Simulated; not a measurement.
The cost of calculations on C2H5ClO2Si

C2H5ClO2Si (SMILES OC=C(Cl)[SiH2]O) has 11 atoms, and is taken here as neutral and with spin multiplicity 1. A run at the CCSD(T)/def2-TZVPP level (278 basis functions) needed 5.1 min, on 4 threads of an Arm Neoverse V2. Every run below took under ten minutes.

Neighbour distances include: C–Cl 1.75 Å, Si–O 1.64 Å, Si–C 1.85 Å, C–O 1.33 Å. Single points, run with an electronic-structure code. Each one ran with 4 threads of an Arm Neoverse V2.

Method     Basis                       Energy (hartree)  Correlation energy (hartree)  HOMO–LUMO gap (eV)  Dipole (D)  Wall time  Notes
PBE-D4     def2-TZVPP (278 functions)  −978.92906        –                             4.59                0.85        3.0 s      also forces
r²SCAN-D4  def2-TZVPP (278 functions)  −979.34470        –                             5.04                0.78        5.5 s      also forces
B3LYP-D4   def2-TZVPP (278 functions)  −979.57104        –                             6.25                0.80        6.5 s      also forces
PBE0-D4    def2-TZVPP (278 functions)  −978.99741        –                             6.70                –           4.1 s
ωB97X-V    def2-TZVPP (278 functions)  −979.32827        –                             11.11               –           9.5 s
B2PLYP     def2-TZVPP (278 functions)  −979.10161        –                             –                   –           7.5 s      14 frozen orbitals
MP2        def2-QZVPP (518 functions)  −978.18937        −1.19620                      –                   –           28 s       14 frozen orbitals
CCSD(T)    def2-TZVPP (278 functions)  −978.15662        −1.19623                      –                   –           5.1 min    14 frozen orbitals

With matching settings and hardware, r²SCAN-D4/def2-TZVPP took about 1.9 times as long as PBE-D4/def2-TZVPP, and B3LYP-D4/def2-TZVPP about 2.2 times. No ratio to PBE-D4/def2-TZVPP is drawn for the other higher levels, since the runs differ in settings.

The CCSD(T)/def2-TZVPP run was launched with:
    dft run in.yaml --threads 4 --pin off --events-out ev --progress --plain --max-ram 10444MiB

Each time is the wall time of a single run on a host shared with other jobs, which makes it rough. The program was a development build of December 2026, and later builds may differ in speed. Unless noted, its times include a search for a lower state from other starts. Results belong to these settings; their convergence is not shown here.
